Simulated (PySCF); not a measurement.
# How long does HSE06 take for C6H10FN?

C6H10FN (SMILES CC1C=NCC(F)C1) has 18 atoms, and is taken here as neutral and with spin multiplicity 1. A TDDFT calculation at the HSE06/def2-SVPD level (243 basis functions) took 58 s in PySCF, on 1 thread of an Arm Neoverse V2. Every run below took under a minute.

Neighbour distances: C–F 1.39 Å, C–N 1.25 to 1.43 Å, C–C 1.50 to 1.53 Å, C–H 1.09 to 1.10 Å. TDDFT calculations with polarisability, run with PySCF 2.14.0 (with in-house routines). Settings: def2-SVPD (243 functions); density fitting. Each run used 1 thread of an Arm Neoverse V2.

| Method | Lowest singlet excitation (eV) | HOMO–LUMO gap (eV) | Wall time | Notes |
| --- | --- | --- | --- | --- |
| HSE06 | 4.89 | 5.95 | 58 s | 1 singlet and 5 triplets; Tamm–Dancoff |
| PBE0 | 4.85 | 6.74 | 46 s | 6 singlets and 2 triplets |

No ratio is drawn from the two times, since the runs differ in settings.

Each time is the wall time of a single run on a shared host, where other jobs can slow it. The results hold for the settings shown, and need not be converged.
